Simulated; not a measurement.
# What PBE and CCSD(T) cost for SiH3SO

SiH3SO has 6 atoms, and is taken here with a charge of +1 and with spin multiplicity 1. A run at the CCSD(T)/def2-TZVPP level (157 basis functions) needed 13 s, on 2 threads of an AMD EPYC 7R13 (Zen 3). Every run below took under a minute.

Neighbour distances include: S–O 1.75 Å, Si–O 1.84 Å, S–H 1.35 Å, Si–H 1.51 Å. Single points, run with an electronic-structure code. Settings: def2-TZVPP (157 functions). Hardware for each run: 2 threads of an AMD EPYC 7R13 (Zen 3).

| Method | Energy (hartree) | Correlation energy (hartree) | HOMO–LUMO gap (eV) | Wall time | Notes |
| --- | --- | --- | --- | --- | --- |
| PBE-D4 | −764.01627 | – | – | 1.1 s |  |
| r²SCAN-D4 | −764.31144 | – | – | 2.1 s |  |
| B3LYP-D4 | −764.46126 | – | – | 1.6 s |  |
| PBE0-D4 | −764.06930 | – | 4.54 | 1.5 s |  |
| ωB97M-V | −764.35195 | – | – | 4.1 s |  |
| CCSD(T) | −763.36820 | −0.56664 | – | 13 s | 11 frozen orbitals |

With matching settings and hardware, r²SCAN-D4 took about 1.9 times as long as PBE-D4, ωB97M-V about 3.7 times and CCSD(T) about 12 times.

The CCSD(T) run was launched with `dft run in.yaml --threads 2 --pin off --events-out ev --progress --plain --max-ram 4352MiB`.

Each time is the wall time of a single run on a host shared with other jobs, which makes it rough. The times of the program are those of a development build of December 2026. Unless noted, its times include a search for a lower state from other starts. Results belong to these settings; their convergence is not shown here.
